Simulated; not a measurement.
# The cost of calculations on C2H11NOSi2

C2H11NOSi2 (SMILES CO[SiH](C)N[SiH3]) has 17 atoms, and is taken here as neutral and with spin multiplicity 3, which need not be its ground state. A run at the PBE0/def2-SVPD level (219 basis functions) took 46 s, on 2 threads of an Intel Xeon at 2.5 GHz (Skylake/Cascade Lake). Every run below took under a minute.

Neighbour distances include: Si–O 1.67 Å, Si–N 1.75 Å, Si–C 1.87 Å, C–O 1.41 Å. Single point, run with an electronic-structure code. Settings: def2-SVPD (219 functions); unrestricted. PBE0 took 46 s on 2 threads of an Intel Xeon at 2.5 GHz (Skylake/Cascade Lake). Result: energy −790.84799 hartree.

Another geometry was used too. Neighbour distances include: Si–O 1.63 Å, Si–N 1.73 to 1.74 Å, Si–C 1.89 Å, C–O 1.40 Å. Single point, run with an electronic-structure code. Settings: def2-SVP (147 functions); unrestricted; no search from other starts. r²SCAN-D4 took 11 s on 2 threads of an Intel Xeon at 2.5 GHz (Skylake/Cascade Lake). Result: energy −791.14120 hartree.

The PBE0/def2-SVPD run was launched with `dft run input.yaml --threads 2 --pin off --max-ram 5220MiB --events-out events.jsonl --progress --plain --runs-dir runs`.

Each time is the wall time of a single run on a host shared with other jobs, which makes it rough. The times of the program are those of a development build of December 2026. Unless noted, its times include a search for a lower state from other starts. Results belong to these settings; their convergence is not shown here.
